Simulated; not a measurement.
# CH3AuMg: results and run times by method

CH3AuMg has 6 atoms, and is taken here as neutral and with spin multiplicity 1. A run at the CCSD(T)/def2-TZVPP level (161 basis functions) took 3.1 min, on 2 threads of an AMD EPYC (Zen 3).

Neighbour distances include: Mg–Au 2.96 Å, Au–C 2.03 Å, Mg–C 2.10 Å, Mg–H 1.70 Å. Single point, computed with an electronic-structure code. Settings: def2-TZVPP (161 functions); core potential. CCSD(T) (2 frozen orbitals) took 3.1 min on 2 threads of an AMD EPYC (Zen 3). Result: energy −375.01659 hartree, correlation energy −1.03666 hartree.

Another geometry was used too. Neighbour distances include: Mg–Au 2.61 Å, Au–C 2.13 Å, Mg–C 2.09 Å, Mg–H 1.62 Å. Single point, run with an electronic-structure code. Settings: def2-SVP (79 functions); no search from other starts; core potential. r²SCAN-D4 took 2.8 s on 2 threads of an AMD EPYC (Zen 3). Result: energy −375.59164 hartree.

The CCSD(T)/def2-TZVPP run was launched with `dft run input.yaml --threads 2 --pin off --max-ram 4350MiB --events-out events.jsonl --progress --plain --runs-dir runs`.

Times are wall-clock times, each measured once on a shared host, where other jobs can slow it. The times of the program are those of a development build of December 2026. Unless noted, its times include a search for a lower state from other starts. The results hold for the settings shown, and need not be converged.
